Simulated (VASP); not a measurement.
Timings for Ti12SbO23: PBE and r²SCAN

The system is a supercell of composition Ti12SbO23 with a charge of −1 per cell. A run at the r²SCAN level (36 atoms, 3×3×2 k mesh) finished in 7.0 min in VASP, on one NVIDIA H100 GPU and 4 MPI ranks on an AMD EPYC 7R13 (Zen 3).

Cell: 36 atoms, edges of 6.494, 6.494 and 8.872 Å, angles of 90°, 10.39 Å³ per atom. Single points with forces and stress, run with VASP 6.6.1. Settings: a 3×3×2 k mesh; no spin polarisation.

Method  Basis                       Gap (eV)  Largest force (eV/Å)  Wall time  Hardware                                              Notes
PBE     PAW (O, Sb, Ti_sv), 520 eV  none      0.115                 17 min     1 MPI rank, Intel Xeon
r²SCAN  PAW (O, Sb, Ti_sv), 580 eV  none      0.514                 7.0 min    1 × NVIDIA H100 + 4 MPI ranks, AMD EPYC 7R13 (Zen 3)  also field gradients

No ratio is drawn from the two times, since the runs differ in hardware and settings. The time of r²SCAN includes a first step with PBE, which took 3.3 min.

Each step of the r²SCAN run was launched with:
    mpirun -np 4 vasp_std > vasp.out

Each time is the wall time of a single run on a shared host, where other jobs can slow it. Other jobs may have used the GPU too. Results belong to these settings; their convergence is not shown here.
